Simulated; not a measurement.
# What PBE and HSE06 cost for Ti24CO50

The system is a slab of composition Ti24CO50. A run at the HSE06-D3(BJ) level (75 atoms, 3×2×1 k mesh) took 37 s, on one NVIDIA H100 GPU and 4 threads of an AMD EPYC 7R13 (Zen 3). Every run below took under a minute.

Cell: 75 atoms, edges of 6.497, 8.877 and 27.775 Å, angles of 90°. Single points, computed with an electronic-structure code. Settings: a 3×2×1 k mesh; no spin polarisation. Each one ran with one NVIDIA H100 GPU and 4 threads of an AMD EPYC 7R13 (Zen 3).

| Method | Basis | Gap (eV) | Largest force (eV/Å) | Wall time | Notes |
| --- | --- | --- | --- | --- | --- |
| PBE | PAW, 420 eV | 1.65 | 3.742 | 2.7 s | also forces |
| r²SCAN | PAW, 500 eV | 1.93 | 3.938 | 5.3 s | also forces |
| HSE06-D3(BJ) | PAW, 420 eV | 2.99 | – | 37 s |  |

No ratio to PBE is drawn for r²SCAN or HSE06-D3(BJ), since the runs differ in settings. From PBE to HSE06-D3(BJ) the gap goes from 1.65 to 2.99 eV. The forces show that the atoms are well away from equilibrium.

Each time is the wall time of a single run on a host shared with other jobs, which makes it rough. Other jobs may have used the GPU too. The times of the program are those of a development build of December 2026. Gaps lie between the cell's highest filled and lowest empty level on the k mesh. Results belong to these settings; their convergence is not shown here.
